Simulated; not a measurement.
# C6H5BCl2: results and run times by method

C6H5BCl2 (SMILES ClBc1cccc(Cl)c1) has 14 atoms, and is taken here as neutral and with spin multiplicity 1. A run at the r²SCAN-D4/def2-SVP level (159 basis functions) needed 2.8 s, on 4 threads of an Arm Neoverse V1. Every run below took under ten seconds.

Neighbour distances include: C–Cl 1.73 Å, B–Cl 1.69 Å, C–C 1.38 to 1.40 Å, B–C 1.56 Å. Single points, run with an electronic-structure code. Each run used 4 threads of an Arm Neoverse V1.

| Method | Basis | Energy (hartree) | Wall time | Notes |
| --- | --- | --- | --- | --- |
| r²SCAN-D4 | def2-SVP (159 functions) | −1176.25877 | 2.8 s | no search from other starts |
| HF | STO-3G (58 functions) | −1160.90103 | 0.30 s |  |

No ratio is drawn from the two times, since the runs differ in settings.

The r²SCAN-D4/def2-SVP run was launched with `dft run input.yaml --threads 4 --pin off --max-ram 7830MiB --events-out events.jsonl --progress --plain --runs-dir runs`.

Each time is the wall time of a single run on a shared host, where other jobs can slow it. The program was a development build of December 2026, and later builds may differ in speed. Unless noted, its times include a search for a lower state from other starts. The results hold for the settings shown, and need not be converged.
